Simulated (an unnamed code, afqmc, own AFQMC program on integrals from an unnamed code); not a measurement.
# What PBE and CCSD(T) cost for CAlCl

CAlCl has 3 atoms, and is taken here with a charge of +1 and with spin multiplicity 4, which need not be its ground state. A run at the CCSD(T)/def2-QZVPP level (197 basis functions) needed 26 s in the unnamed code, on 4 threads of an Arm Neoverse V2.

Neighbour distances: C–Cl 1.65 Å, Al–C 1.95 Å. Single points, run with the unnamed code. Settings: unrestricted.

| Method | Basis | Energy (hartree) | Correlation energy (hartree) | Wall time | Hardware | Notes |
| --- | --- | --- | --- | --- | --- | --- |
| PBE | cc-pVDZ (50 functions) | −739.93558 | – | 1.4 s | 1 thread, Arm Neoverse V1 |  |
| revPBE | cc-pVDZ (50 functions) | −740.16795 | – | 1.5 s | 1 thread, Arm Neoverse V1 |  |
| r²SCAN | cc-pVDZ (50 functions) | −740.23036 | – | 3.9 s | 1 thread, Arm Neoverse V1 |  |
| HF | cc-pVDZ (50 functions) | −738.91742 | – | 0.55 s | 1 thread, Arm Neoverse V1 |  |
| B3LYP | cc-pVDZ (50 functions) | −740.33379 | – | 1.8 s | 1 thread, Arm Neoverse V1 |  |
| PBE0 | cc-pVDZ (50 functions) | −739.99215 | – | 2.0 s | 1 thread, Arm Neoverse V1 |  |
| ωB97M-V | cc-pVDZ (50 functions) | −740.25069 | – | 8.0 s | 1 thread, Arm Neoverse V1 |  |
| B2PLYP | cc-pVDZ (50 functions) | −740.00022 | – | 3.3 s | 1 thread, Arm Neoverse V1 | 11 frozen orbitals |
| MP2 | def2-QZVPP (197 functions) | −739.31370 | −0.34942 | 15 s | 1 thread, Arm Neoverse V1 | 11 frozen orbitals |
| RPA@PBE | cc-pVDZ (50 functions) | −739.33503 | −0.45321 | 2.1 s | 1 thread, Arm Neoverse V1 | 11 frozen orbitals |
| CCSD(T) | cc-pVDZ (50 functions) | −739.20382 | −0.28641 | 6.0 s | 1 thread, Arm Neoverse V1 | 11 frozen orbitals; also forces |
| CCSD(T) | def2-TZVPP (115 functions) | −739.31510 | −0.37152 | 12 s | 1 × NVIDIA H100 + 2 threads, AMD EPYC 7R13 (Zen 3) | 11 frozen orbitals |
| CCSD(T) | def2-QZVPP (197 functions) | −739.36357 | −0.39929 | 26 s | 4 threads, Arm Neoverse V2 | 11 frozen orbitals |
| CCSDT(Q) | cc-pVDZ (50 functions) | −739.20651 | −0.28909 | 36 s | 1 thread, Arm Neoverse V1 | 11 frozen orbitals |

No ratio to PBE/cc-pVDZ is drawn for the higher levels, because of different hardware or settings or searches for a lower state. CCSDT(Q)/cc-pVDZ lies 2.69 millihartree below CCSD(T)/cc-pVDZ.

The geometry is the same as above. Single point, computed with afqmc (an in-house AFQMC program). Settings: cc-pVDZ (50 functions); unrestricted; 13 correlated electrons; integrals made beforehand. AFQMC/HF (phaseless, with the HF trial state; statistical error 2.34 millihartree) result: energy −739.20936 hartree.

The CCSD(T)/def2-QZVPP run was launched with `dft run in.yaml --threads 4 --pin off --events-out ev --progress --plain --max-ram 9574MiB`.

Times are wall-clock times, each measured once on a shared host, where other jobs can slow it. Other jobs may have used the GPU too. The unnamed code was a development build of December 2026, and later builds may differ in speed. Unless noted, its times include a search for a lower state from other starts. Results belong to these settings; their convergence is not shown here.
